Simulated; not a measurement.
# What HF and r²SCAN cost for InSi2H2SF

InSi2H2SF has 7 atoms, and is taken here as neutral and with spin multiplicity 1. A run at the r²SCAN-D4/def2-SVP level (104 basis functions) took 1.3 s, on 2 threads of an Intel Xeon 6975P-C (Granite Rapids).

Neighbour distances include: In–S 3.00 Å, In–Si 2.75 to 2.97 Å, Si–S 2.13 to 2.36 Å, Si–F 1.73 Å. Single points, run with an electronic-structure code. Each run used 2 threads of an Intel Xeon 6975P-C (Granite Rapids).
- r²SCAN-D4 (def2-SVP, 104 functions; no search from other starts; core potential): 1.3 s; energy −1267.97587 hartree, HOMO–LUMO gap 1.75 eV
- HF (STO-3G, 61 functions): 0.50 s; energy −6746.38967 hartree

No ratio is drawn from the two times, since the runs differ in settings.

The r²SCAN-D4/def2-SVP run was launched with `dft run input.yaml --threads 2 --pin off --max-ram 4350MiB --events-out events.jsonl --progress --plain --runs-dir runs`.

Times are wall-clock times, each measured once on a shared host, where other jobs can slow it. The times of the program are those of a development build of December 2026. Unless noted, its times include a search for a lower state from other starts. The results hold for the settings shown, and need not be converged.
